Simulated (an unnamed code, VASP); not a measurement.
# The cost of calculations on Ag2O3

The system is a crystal of composition Ag2O3. A relaxation of cell and atoms at the r²SCAN+rVV10 level (10 atoms, 6×6×4 k mesh) needed 4.1 h in VASP, with 1 MPI rank on an Intel Xeon.

Starting cell: 10 atoms, space group C2/c, edges of 5.333, 5.333 and 5.449 Å, angles of 99.9°, 99.9° and 117.5°, 12.97 Å³ per atom. Relaxation of cell and atoms, computed with VASP 6.6.1. Settings: plane waves to 660 eV with PAW (Ag, O); a 6×6×4 k mesh; no spin polarisation. r²SCAN+rVV10 took 4.1 h with 1 MPI rank on an Intel Xeon. Result: relaxed volume 12.88 Å³/atom, no gap.

The time of r²SCAN+rVV10 includes a first relaxation with PBE, which took 53 min.

Starting cell: 10 atoms, space group C2/c, edges of 5.344, 5.344 and 5.319 Å, angles of 99.8°, 99.8° and 119.2°, 12.48 Å³ per atom. Relaxation of cell and atoms, run with the unnamed code. Further output: fields on a grid. Settings: plane waves to 420 eV with PAW; a 6×6×4 k mesh; no spin polarisation; PBEsol. Result: relaxed volume 12.97 Å³/atom, no gap.

Each step of the r²SCAN+rVV10 run was launched with `mpirun -np 1 vasp_std > vasp.out`.

Each time is the wall time of a single run on a shared host, where other jobs can slow it. Results belong to these settings; their convergence is not shown here.
